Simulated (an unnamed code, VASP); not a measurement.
# B16CN16H4: results and run times by method

The system is a slab of composition B16CN16H4. A relaxation of the atoms at the r²SCAN-D3(BJ) level (37 atoms, 1×1×1 k mesh) finished in 4.0 min in the unnamed code, on 4 threads of an Intel Xeon Platinum 8488C (Sapphire Rapids).

Starting cell: 37 atoms, edges of 10.040, 10.040 and 11.000 Å, angles of 90°, 90° and 120°. Relaxation of the atoms, computed with the unnamed code. Settings: plane waves to 500 eV with PAW; a 1×1×1 k mesh; no spin polarisation. r²SCAN-D3(BJ) took 4.0 min on 4 threads of an Intel Xeon Platinum 8488C (Sapphire Rapids). Result: gap 4.40 eV.

Cell: 37 atoms, edges of 10.040, 10.040 and 11.000 Å, angles of 90°, 90° and 120°. Its atoms' positions may differ from those above. Single point with forces and stress, run with VASP 6.6.1. Settings: plane waves to 520 eV with PAW (B, C, H, N); a 2×2×1 k mesh; no spin polarisation; PBE with 1 MPI rank on an AMD EPYC (Zen 5). Result: gap 4.25 eV, largest force 0.021 eV/Å.

The r²SCAN-D3(BJ) run was launched with `dft run input.yaml --threads 4 --pin off --max-ram 10240MiB --backend cpu --events-out ev --progress --plain --runs-dir out`.

Times are wall-clock times, each measured once on a shared host, where other jobs can slow it. The unnamed code was a development build of December 2026, and later builds may differ in speed. Gaps lie between the cell's highest filled and lowest empty level on the k mesh. The 1×1×1 mesh is coarse, and a denser one would cost more. The results hold for the settings shown, and need not be converged.
